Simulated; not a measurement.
# The cost of calculations on C5H5NO2

C5H5NO2 (SMILES Nc1ccoc(=O)c1) has 13 atoms, and is taken here as neutral and with spin multiplicity 1. A run at the CCSD(T)/def2-SVP level (137 basis functions) needed 75 s, on 2 threads of an Arm Neoverse V1.

Neighbour distances include: C–O 1.20 to 1.43 Å, C–N 1.36 Å, C–C 1.35 to 1.45 Å, N–H 1.01 Å. Single points, run with an electronic-structure code. Hardware for each run: 2 threads of an Arm Neoverse V1.
- PBE0 (def2-SVPD, 206 functions; also forces): 12 s; energy −398.02887 hartree, HOMO–LUMO gap 5.35 eV, dipole 6.91 D
- MP2 (def2-TZVPP, 318 functions; 8 frozen orbitals): 20 s; energy −398.01685 hartree, correlation energy −1.44107 hartree
- CCSD(T) (def2-SVP, 137 functions; 8 frozen orbitals): 75 s; energy −397.36360 hartree, correlation energy −1.24773 hartree

No ratio to PBE0/def2-SVPD is drawn for MP2/def2-TZVPP or CCSD(T)/def2-SVP, since the runs differ in settings.

Another geometry was used too. Neighbour distances include: C–O 1.21 to 1.40 Å, C–N 1.36 Å, C–C 1.35 to 1.44 Å, N–H 1.00 Å. Single point, run with an electronic-structure code. Settings: def2-SVP (137 functions); no search from other starts. r²SCAN-D4 took 4.5 s on 2 threads of an Arm Neoverse V1. Result: energy −398.23340 hartree, HOMO–LUMO gap 3.74 eV.

The CCSD(T)/def2-SVP run was launched with `dft run input.yaml --threads 2 --pin off --max-ram 5220MiB --events-out events.jsonl --progress --plain --runs-dir runs`.

Each time is the wall time of a single run on a shared host, where other jobs can slow it. The program was a development build of December 2026, and later builds may differ in speed. Unless noted, its times include a search for a lower state from other starts. Results belong to these settings; their convergence is not shown here.
